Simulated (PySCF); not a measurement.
# How long does BHandHLYP take for C6H4FN3?

C6H4FN3 (SMILES Cc1cc(F)c(C#N)nn1) has 14 atoms, and is taken here as neutral and with spin multiplicity 1. An NMR calculation at the BHandHLYP/pcSseg-1 level (190 basis functions) needed 40 s in PySCF, on 1 thread of an Arm Neoverse N1. Every run below took under a minute.

Neighbour distances include: C–F 1.34 Å, N–N 1.29 Å, C–N 1.14 to 1.33 Å, C–C 1.38 to 1.49 Å. NMR calculations, run with PySCF 2.14.0 (with in-house routines). Settings: pcSseg-1 (190 functions); density fitting. Each one ran with 1 thread of an Arm Neoverse N1.

| Method | Mean C shielding (ppm) | Mean H shielding (ppm) | HOMO–LUMO gap (eV) | Wall time | Notes |
| --- | --- | --- | --- | --- | --- |
| KT2 | 70.2 | 27.41 | 3.02 | 33 s | continuum solvent, tetrahydrofuran |
| BHandHLYP | 59.3 | 27.39 | 7.88 | 40 s | continuum solvent, acetonitrile |

No cost ratio is given, since the runs differ in settings.

Each time is the wall time of a single run on a shared host, where other jobs can slow it. The results hold for the settings shown, and need not be converged.
